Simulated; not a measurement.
# The cost of calculations on GaGeNH4

GaGeNH4 (SMILES [GaH2][NH+]=[GeH-]) has 7 atoms, and is taken here as neutral and with spin multiplicity 1. A run at the r²SCAN-D4/def2-SVP level (98 basis functions) took 1.5 s, on 2 threads of an Intel Xeon Platinum 8259CL (Cascade Lake). Every run below took under ten seconds.

Neighbour distances include: Ge–N 1.83 Å, Ga–N 1.84 Å, Ge–H 1.64 Å, Ga–H 1.55 to 1.56 Å. Single points, run with an electronic-structure code. Hardware for each run: 2 threads of an Intel Xeon Platinum 8259CL (Cascade Lake).

| Method | Basis | Energy (hartree) | Wall time | Notes |
| --- | --- | --- | --- | --- |
| r²SCAN-D4 | def2-SVP (98 functions) | −4058.40886 | 1.5 s | no search from other starts |
| HF | STO-3G (45 functions) | −4008.68330 | 0.34 s |  |

No ratio is drawn from the two times, since the runs differ in settings.

The r²SCAN-D4/def2-SVP run was launched with `dft run input.yaml --threads 2 --pin off --max-ram 4350MiB --events-out events.jsonl --progress --plain --runs-dir runs`.

Each time is the wall time of a single run on a shared host, where other jobs can slow it. The program was a development build of December 2026, and later builds may differ in speed. Unless noted, its times include a search for a lower state from other starts. Results belong to these settings; their convergence is not shown here.
